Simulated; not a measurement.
# What PBE and PBE0 cost for C2Cr2

C2Cr2 has 4 atoms, and is taken here with a charge of −1 and with spin multiplicity 2. A run at the PBE0-D4/def2-TZVPD level (170 basis functions) took 2.1 s, on 4 threads of an AMD EPYC 9R45 (Zen 5), building on an earlier run. Every run below took under ten seconds.

Neighbour distances: Cr–Cr 1.70 Å, Cr–C 1.95 to 2.27 Å, C–C 1.34 Å. Single points, run with an electronic-structure code. Settings: def2-TZVPD (170 functions); unrestricted; no search from other starts; started from an earlier run. Each one ran with 4 threads of an AMD EPYC 9R45 (Zen 5).

| Method | Energy (hartree) | Wall time |
| --- | --- | --- |
| PBE-D4 | −2164.53191 | 1.5 s |
| r²SCAN-D4 | −2164.95207 | 2.9 s |
| PBE0-D4 | −2164.48058 | 2.1 s |

No ratio to PBE-D4 is drawn for r²SCAN-D4 or PBE0-D4, because of a start from an earlier run. The highest filled level lies above zero in at least one run, where the extra charge is then held only by the finite basis. ⟨S²⟩ of the unrestricted determinant reaches 3.39, against 0.75 for a pure spin state.

The PBE0-D4 run was launched with `dft run in.yaml --threads 4 --pin off --events-out ev --progress --plain --max-ram 3916MiB`.

Each time is the wall time of a single run on a host shared with other jobs, which makes it rough. The times of the program are those of a development build of December 2026. The results hold for the settings shown, and need not be converged.
